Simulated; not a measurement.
# How long does r²SCAN take for GaSi2HClF?

GaSi2HClF has 6 atoms, and is taken here as neutral and with spin multiplicity 1. A run at the r²SCAN-D4/def2-SVP level (105 basis functions) needed 1.5 s, on 2 threads of an Intel Xeon 6975P-C (Granite Rapids).

Neighbour distances include: Ga–Cl 2.80 Å, Ga–Si 2.71 Å, Ga–F 1.94 Å, Si–Cl 2.28 Å. Single points, run with an electronic-structure code. Each one ran with 2 threads of an Intel Xeon 6975P-C (Granite Rapids).
- r²SCAN-D4 (def2-SVP, 105 functions; no search from other starts): 1.5 s; energy −3063.69831 hartree, HOMO–LUMO gap 1.55 eV
- HF (STO-3G, 51 functions): 1.0 s; energy −3025.16349 hartree

No ratio is drawn from the two times, since the runs differ in settings.

The r²SCAN-D4/def2-SVP run was launched with `dft run input.yaml --threads 2 --pin off --max-ram 4350MiB --events-out events.jsonl --progress --plain --runs-dir runs`.

Each time is the wall time of a single run on a host shared with other jobs, which makes it rough. The program was a development build of December 2026, and later builds may differ in speed. Unless noted, its times include a search for a lower state from other starts. Results belong to these settings; their convergence is not shown here.
